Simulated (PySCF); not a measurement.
# What BP86 and ωB97X cost for C2H9O2Si

C2H9O2Si (SMILES CO[SiH3-]OC) has 14 atoms, and is taken here with a charge of −1 and with spin multiplicity 1. A run at the ωB97X-D3(BJ)/ma-def2-SVP level (139 basis functions) needed 8.7 s in PySCF, on 1 thread of an Arm Neoverse V1. Every run below took under ten seconds.

Neighbour distances: Si–O 1.82 Å, C–O 1.37 Å, Si–H 1.50 to 1.53 Å, C–H 1.11 to 1.12 Å. Single points, run with PySCF 2.14.0 (with in-house routines). Settings: density fitting. Each one ran with 1 thread of an Arm Neoverse V1.

| Method | Basis | Energy (hartree) | HOMO–LUMO gap (eV) | Wall time | Notes |
| --- | --- | --- | --- | --- | --- |
| BP86-D3(BJ) | 6-31G (67 functions) | −521.51355 | 6.33 | 5.4 s |  |
| ωB97X-D3(BJ) | ma-def2-SVP (139 functions) | −521.47161 | 9.29 | 8.7 s | also fields on a grid |

No ratio is drawn from the two times, since the runs differ in settings.

Times are wall-clock times, each measured once on a shared host, where other jobs can slow it. Results belong to these settings; their convergence is not shown here.
